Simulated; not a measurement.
# C2H7GeNa at 2 levels of theory: results, times and hardware

C2H7GeNa has 11 atoms, and is taken here as neutral and with spin multiplicity 1. A run at the r²SCAN-D4/def2-SVP level (110 basis functions) finished in 2.9 s, on 2 threads of an Arm Neoverse V1. Every run below took under ten seconds.

Neighbour distances include: Na–Ge 2.92 Å, Ge–C 2.04 to 2.05 Å, Na–C 2.93 to 2.95 Å, Na–H 1.59 Å. Single points, computed with an electronic-structure code. Each one ran with 2 threads of an Arm Neoverse V1.

| Method | Basis | Energy (hartree) | Wall time | Notes |
| --- | --- | --- | --- | --- |
| r²SCAN-D4 | def2-SVP (110 functions) | −2319.18961 | 2.9 s | no search from other starts |
| HF | STO-3G (44 functions) | −2290.39103 | 0.22 s |  |

No cost ratio is given, since the runs differ in settings.

The r²SCAN-D4/def2-SVP run was launched with `dft run input.yaml --threads 2 --pin off --max-ram 4350MiB --events-out events.jsonl --progress --plain --runs-dir runs`.

Each time is the wall time of a single run on a host shared with other jobs, which makes it rough. The program was a development build of December 2026, and later builds may differ in speed. Unless noted, its times include a search for a lower state from other starts. Results belong to these settings; their convergence is not shown here.
